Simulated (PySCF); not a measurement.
# Timings for C3H2BrN3Se: CAM-B3LYP and PBE0

C3H2BrN3Se (SMILES [H]N=Cc1nc(Br)n[se]1) has 10 atoms, and is taken here as neutral and with spin multiplicity 1. An NMR calculation at the PBE0/pcSseg-1 level (194 basis functions) needed 34 s in PySCF, on 1 thread of an AMD EPYC 7B13 (Zen 3). Every run below took under a minute.

Neighbour distances include: C–Br 1.87 Å, N–Se 1.76 Å, C–Se 1.90 Å, C–N 1.25 to 1.34 Å. TDDFT calculation with polarisability and fields on a grid, computed with PySCF 2.14.0 (with in-house routines). Settings: def2-SVPD (218 functions); density fitting. CAM-B3LYP (6 singlets) took 44 s on 1 thread of an AMD EPYC 7B13 (Zen 3). Result: lowest singlet excitation 3.99 eV, HOMO–LUMO gap 7.04 eV.

The geometry is the same as above. NMR calculation with field gradients and fields on a grid, computed with PySCF 2.14.0 (with in-house routines). Settings: pcSseg-1 (194 functions); density fitting. PBE0 took 34 s on 1 thread of an AMD EPYC 7B13 (Zen 3). Result: mean C shielding 11.3 ppm, mean H shielding 20.96 ppm, HOMO–LUMO gap 4.86 eV.

Each time is the wall time of a single run on a host shared with other jobs, which makes it rough. The results hold for the settings shown, and need not be converged.
